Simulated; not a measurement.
# GaBSi2H4 at 2 levels of theory: results, times and hardware

GaBSi2H4 has 8 atoms, and is taken here as neutral and with spin multiplicity 1. A run at the r²SCAN-D4/def2-SVP level (102 basis functions) needed 1.9 s, on 1 thread of an Intel Xeon 6975P-C (Granite Rapids).

Neighbour distances: Si–Si 2.26 Å, B–Si 1.88 Å, Si–H 1.53 Å, B–H 1.18 Å. No bond of normal length joins BSi2H3, Ga and H, which come within 1.95 Å. Single points, run with an electronic-structure code. Each run used 1 thread of an Intel Xeon 6975P-C (Granite Rapids).

| Method | Basis | Energy (hartree) | HOMO–LUMO gap (eV) | Wall time | Notes |
| --- | --- | --- | --- | --- | --- |
| r²SCAN-D4 | def2-SVP (102 functions) | −2530.39076 | 1.49 | 1.9 s | no search from other starts |
| HF | STO-3G (45 functions) | −2498.45799 | – | 1.8 s |  |

No ratio is drawn from the two times, since the runs differ in settings.

The r²SCAN-D4/def2-SVP run was launched with `dft run input.yaml --threads 1 --pin off --max-ram 2610MiB --events-out events.jsonl --progress --plain --runs-dir runs`.

Each time is the wall time of a single run on a shared host, where other jobs can slow it. The times of the program are those of a development build of December 2026. Unless noted, its times include a search for a lower state from other starts. Results belong to these settings; their convergence is not shown here.
